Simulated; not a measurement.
SnN2H3F: results and run times by method

SnN2H3F (SMILES N[N]=[SnH][F]) has 7 atoms, and is taken here as neutral and with spin multiplicity 1. A run at the r²SCAN-D4/def2-SVP level (83 basis functions) finished in 0.68 s, on 2 threads of an Intel Xeon 6975P-C (Granite Rapids). Every run below took under ten seconds.

Neighbour distances include: Sn–F 2.11 Å, Sn–N 2.25 Å, N–N 1.24 Å, Sn–H 2.10 Å. Single points, computed with an electronic-structure code. Hardware for each run: 2 threads of an Intel Xeon 6975P-C (Granite Rapids).

Method     Basis                    Energy (hartree)  HOMO–LUMO gap (eV)  Wall time  Notes
r²SCAN-D4  def2-SVP (83 functions)  −425.15520        2.24                0.68 s     no search from other starts; core potential
HF         STO-3G (45 functions)    −6170.29000       –                   0.28 s

No ratio is drawn from the two times, since the runs differ in settings.

The r²SCAN-D4/def2-SVP run was launched with:
    dft run input.yaml --threads 2 --pin off --max-ram 4350MiB --events-out events.jsonl --progress --plain --runs-dir runs

Each time is the wall time of a single run on a host shared with other jobs, which makes it rough. The times of the program are those of a development build of December 2026. Unless noted, its times include a search for a lower state from other starts. Results belong to these settings; their convergence is not shown here.
